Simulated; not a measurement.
# What PBE and r²SCAN cost for LiC8

The system is a crystal of composition LiC8. A run at the r²SCAN level (9 atoms, 16×10×6 k mesh) finished in 8.5 min, on 1 thread of an AMD EPYC (Zen 3).

Cell: 9 atoms, space group Pmmm, edges of 2.488, 4.296 and 6.769 Å, angles of 90°, 8.04 Å³ per atom. Single points with forces, stress, bands on a path, DOS, Bader charges, populations and fields on a grid, computed with an electronic-structure code. Settings: a 16×10×6 k mesh; no spin polarisation. Each run used 1 thread of an AMD EPYC (Zen 3).

| Method | Basis | Gap (eV) | Pressure (GPa) | Largest force (eV/Å) | Wall time |
| --- | --- | --- | --- | --- | --- |
| PBE-D3(BJ) | PAW, 420 eV | none | 0.0 | 0.000 | 5.4 min |
| r²SCAN | PAW, 500 eV | none | −0.7 | 0.014 | 8.5 min |

No cost ratio is given, since the runs differ in settings.

The r²SCAN run was launched with `dft run input.yaml --threads 1 --pin off --max-ram 2560MiB --backend cpu --events-out ev --progress --plain --runs-dir out`.

Times are wall-clock times, each measured once on a shared host, where other jobs can slow it. The program was a development build of December 2026, and later builds may differ in speed. Results belong to these settings; their convergence is not shown here.
